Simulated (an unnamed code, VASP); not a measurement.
# C18NH at 2 levels of theory: results, times and hardware

The system is a slab of composition C18NH. A relaxation of the atoms at the r²SCAN-D3(BJ) level (20 atoms, 2×2×1 k mesh) took 3.5 min in the unnamed code, on 2 threads of an Arm Neoverse V1.

Starting cell: 20 atoms, edges of 7.398, 7.398 and 12.000 Å, angles of 90°, 90° and 120°. Relaxation of the atoms, computed with the unnamed code. Settings: plane waves to 500 eV with PAW (an earlier set); a 2×2×1 k mesh; no spin polarisation. r²SCAN-D3(BJ) took 3.5 min on 2 threads of an Arm Neoverse V1. Result: gap 0.37 eV.

Starting cell: 20 atoms, edges of 7.398, 7.398 and 12.000 Å, angles of 90°, 90° and 120°. Its atoms' positions may differ from those above. Relaxation of the atoms, computed with VASP 6.6.1. Settings: plane waves to 520 eV with PAW (C, H, N); a 2×2×1 k mesh; no spin polarisation. PBE result: gap 0.19 eV.

The r²SCAN-D3(BJ) run was launched with `dft run input.yaml --threads 2 --pin off --max-ram 5120MiB --backend cpu --events-out ev --progress --plain --runs-dir out`.

Times are wall-clock times, each measured once on a host shared with other jobs, which makes it rough. The times of the unnamed code are those of a development build of December 2026. Gaps lie between the cell's highest filled and lowest empty level on the k mesh. The results hold for the settings shown, and need not be converged.
